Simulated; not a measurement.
# VH4S4: results and run times by method

VH4S4 has 9 atoms, and is taken here as neutral and with spin multiplicity 2. A run at the PBE0-D4/def2-TZVPD level (268 basis functions) needed 36 s, on 4 threads of an Intel Xeon 6975P-C (Granite Rapids). Every run below took under a minute.

Neighbour distances: V–S 2.32 Å, S–H 1.35 Å. Single points, run with an electronic-structure code. Settings: def2-TZVPD (268 functions); unrestricted; no search from other starts. Each run used 4 threads of an Intel Xeon 6975P-C (Granite Rapids).

| Method | Energy (hartree) | Wall time | Notes |
| --- | --- | --- | --- |
| PBE-D4 | −2538.48025 | 7.5 s | started from an earlier run |
| r²SCAN-D4 | −2539.23755 | 14 s | started from an earlier run |
| PBE0-D4 | −2538.58282 | 36 s |  |

No ratio to PBE-D4 is drawn for r²SCAN-D4 or PBE0-D4, because of different settings or a start from an earlier run.

The PBE0-D4 run was launched with `dft run in.yaml --threads 4 --pin off --events-out ev --progress --plain --max-ram 8704MiB`.

Times are wall-clock times, each measured once on a shared host, where other jobs can slow it. The program was a development build of December 2026, and later builds may differ in speed. Results belong to these settings; their convergence is not shown here.
